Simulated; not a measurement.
# How long does CCSDT(Q) take for GeSiHO?

GeSiHO has 4 atoms, and is taken here with a charge of +1 and with spin multiplicity 3, which need not be its ground state. A run at the CCSDT(Q)/cc-pVDZ level (64 basis functions) finished in 2.8 min, on 1 thread of an Arm Neoverse V1. Every run below took under five minutes.

Neighbour distances: Ge–Si 2.20 Å, Si–O 1.64 Å, O–H 0.96 Å. Single points, computed with an electronic-structure code. Settings: cc-pVDZ (64 functions). Hardware for each run: 1 thread of an Arm Neoverse V1.

| Method | Energy (hartree) | Correlation energy (hartree) | Wall time | Notes |
| --- | --- | --- | --- | --- |
| PBE | −2441.43860 | – | 2.0 s | unrestricted |
| r²SCAN | −2441.89609 | – | 7.0 s | unrestricted; also forces |
| HF | −2439.42787 | – | 3.3 s | unrestricted |
| B3LYP | −2442.03397 | – | 3.2 s | unrestricted |
| HSE06 | −2441.50005 | – | 3.6 s | unrestricted |
| r²SCAN0 | −2441.85827 | – | 8.0 s | unrestricted |
| B2PLYP | −2441.36829 | – | 4.8 s | 20 frozen orbitals; unrestricted |
| MP2 | −2457.44736 | −0.31459 | 6.0 s | 20 frozen orbitals; restricted open-shell; scalar-relativistic |
| RPA@PBE | −2439.91129 | −0.52420 | 3.5 s | 20 frozen orbitals; unrestricted |
| CCSD(T) | −2439.77587 | −0.34799 | 19 s | 20 frozen orbitals; unrestricted; also forces |
| CCSDT(Q) | −2439.77884 | −0.35096 | 2.8 min | 20 frozen orbitals; unrestricted |

No ratio to PBE is drawn for the higher levels, because of different settings or searches for a lower state. CCSDT(Q) lies 2.97 millihartree below CCSD(T).

The CCSDT(Q) run was launched with `dft run in.yaml --threads 1 --pin off --events-out ev --progress --plain --max-ram 2393MiB`.

Times are wall-clock times, each measured once on a shared host, where other jobs can slow it. The program was a development build of December 2026, and later builds may differ in speed. Unless noted, its times include a search for a lower state from other starts. The results hold for the settings shown, and need not be converged.
